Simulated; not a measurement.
# The cost of calculations on CHBOS

CHBOS has 5 atoms, and is taken here as neutral and with spin multiplicity 1. A run at the B3LYP-D4/def2-TZVPP level (149 basis functions) needed 1.5 s, on 2 threads of an Arm Neoverse V2. Every run below took under ten seconds.

Neighbour distances: C–O 1.23 Å, B–O 1.51 Å, B–C 1.81 Å, S–H 1.34 Å. No bond of normal length joins CBO and HS, which come within 2.24 Å. Single points, run with an electronic-structure code. Settings: def2-TZVPP (149 functions). Each run used 2 threads of an Arm Neoverse V2.

| Method | Energy (hartree) | HOMO–LUMO gap (eV) | Wall time |
| --- | --- | --- | --- |
| PBE-D4 | −536.43420 | – | 1.4 s |
| r²SCAN-D4 | −536.65230 | – | 3.2 s |
| B3LYP-D4 | −536.78317 | – | 1.5 s |
| PBE0-D4 | −536.44559 | 2.39 | 1.6 s |
| ωB97M-V | −536.68169 | – | 4.8 s |

With matching settings and hardware, r²SCAN-D4 took about 2.3 times as long as PBE-D4, and ωB97M-V about 3.5 times.

The B3LYP-D4 run was launched with `dft run in.yaml --threads 2 --pin off --events-out ev --progress --plain --max-ram 4352MiB`.

Times are wall-clock times, each measured once on a host shared with other jobs, which makes it rough. The times of the program are those of a development build of December 2026. Unless noted, its times include a search for a lower state from other starts. The results hold for the settings shown, and need not be converged.
